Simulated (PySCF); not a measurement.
# How long does ωB97X take for CeNH5O2?

CeNH5O2 has 9 atoms, and is taken here with a charge of +1 and with spin multiplicity 1. A run at the ωB97X level (100 basis functions) finished in 7.4 s in PySCF, on 2 threads of an Arm Neoverse V2, building on an earlier run. Every run below took under ten seconds.

Neighbour distances: Ce–O 2.53 Å, Ce–N 1.98 Å, O–H 0.98 Å, N–H 1.03 Å. Single points with forces, run with PySCF 2.14.0. Settings: Ce lcecp-1-SVP with ECP47, N def2-SVP, H def2-SVP, O def2-SVP (100 functions); density fitting; one f electron in the core, outside the multiplicity; started from an earlier run. Each one ran with 2 threads of an Arm Neoverse V2.

| Method | Energy (hartree) | HOMO–LUMO gap (eV) | Wall time |
| --- | --- | --- | --- |
| BLYP | −240.06227 | 2.68 | 6.2 s |
| TPSS | −240.16690 | 3.08 | 9.0 s |
| HF | −238.58927 | 8.94 | 2.4 s |
| ωB97X | −240.07951 | 8.64 | 7.4 s |

No ratio to BLYP is drawn for TPSS or ωB97X, because of a start from an earlier run.

The ωB97X run was launched with `OMP_NUM_THREADS=2 python run.py`.

Each time is the wall time of a single run on a host shared with other jobs, which makes it rough. The results hold for the settings shown, and need not be converged.
